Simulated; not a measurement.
# TiC3: results and run times by method

The system is a crystal of composition TiC3. A run at the r²SCAN level (4 atoms, 12×12×12 k mesh) needed 5.1 s, on 1 thread of an AMD EPYC 9R45 (Zen 5). Every run below took under ten seconds.

Cell: 4 atoms, space group R-3m, edges of 5.297 Å, angles of 35°, 10.91 Å³ per atom. Single points with forces and stress, run with an electronic-structure code. Settings: no spin polarisation. Hardware for each run: 1 thread of an AMD EPYC 9R45 (Zen 5).
- PBE (plane waves to 420 eV with PAW; 6×6×6 mesh): 0.54 s; no gap, pressure 0.0 GPa, largest force 0.023 eV/Å
- r²SCAN (plane waves to 500 eV with PAW; 12×12×12 mesh): 5.1 s; no gap, pressure −2.5 GPa, largest force 0.273 eV/Å

No cost ratio is given, since the runs differ in settings.

The r²SCAN run was launched with `dft run input.yaml --threads 1 --pin off --max-ram 2560MiB --backend cpu --events-out ev --progress --plain --runs-dir out`.

Each time is the wall time of a single run on a shared host, where other jobs can slow it. The program was a development build of December 2026, and later builds may differ in speed. Results belong to these settings; their convergence is not shown here.
